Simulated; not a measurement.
# How long does B97 take for C2H3ClOSi?

C2H3ClOSi has 8 atoms, and is taken here with a charge of +1 and with spin multiplicity 2. A run at the B97/def2-TZVPD level (230 basis functions) needed 2.1 min, on 2 threads of an Arm Neoverse V1. Every run below took under five minutes.

Neighbour distances include: Si–Cl 2.05 Å, Si–C 1.79 Å, C–O 1.33 Å, C–C 1.35 Å. Single point with forces, computed with an electronic-structure code. Settings: def2-TZVPD (230 functions); unrestricted. wPBEh took 59 s on 2 threads of an Arm Neoverse V1. Result: energy −902.24817 hartree.

Another geometry was used too. Neighbour distances include: Si–Cl 2.07 Å, Si–C 1.69 to 1.79 Å, C–O 1.58 Å, C–C 1.19 Å. The geometry need not be a minimum. Single point, computed with an electronic-structure code. Settings: def2-TZVPD (230 functions); unrestricted. B97 took 2.1 min on 2 threads of an Arm Neoverse V1. Result: energy −902.39278 hartree.

The B97 run was launched with `dft run in.yaml --threads 2 --pin off --events-out ev --progress --plain --max-ram 4352MiB`.

Times are wall-clock times, each measured once on a shared host, where other jobs can slow it. The program was a development build of December 2026, and later builds may differ in speed. Unless noted, its times include a search for a lower state from other starts. The results hold for the settings shown, and need not be converged.
